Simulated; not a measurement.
# Os2B3 at 2 levels of theory: results, times and hardware

The system is a crystal of composition Os2B3. A relaxation of cell and atoms at the r²SCAN level (10 atoms, 15×15×4 k mesh) needed 2.9 min, on 1 thread of an Arm Neoverse V1. Every run below took under five minutes.

Starting cell: 10 atoms, space group P6_3/mmc, edges of 2.933, 2.933 and 12.892 Å, angles of 90°, 90° and 120°, 9.60 Å³ per atom. Relaxations of cell and atoms, computed with an electronic-structure code. Settings: a 15×15×4 k mesh; no spin polarisation.
- PBE (plane waves to 420 eV with PAW): 53 s on 1 thread of an Intel Xeon Platinum 8488C (Sapphire Rapids); relaxed volume 9.67 Å³/atom, no gap
- r²SCAN (plane waves to 500 eV with PAW): 2.9 min on 1 thread of an Arm Neoverse V1; relaxed volume 9.56 Å³/atom, no gap

No ratio is drawn from the two times, since the runs differ in hardware and settings.

The r²SCAN run was launched with `dft run input.yaml --threads 1 --pin off --max-ram 2560MiB --backend cpu --events-out ev --progress --plain --runs-dir out`.

Each time is the wall time of a single run on a shared host, where other jobs can slow it. The program was a development build of December 2026, and later builds may differ in speed. Results belong to these settings; their convergence is not shown here.
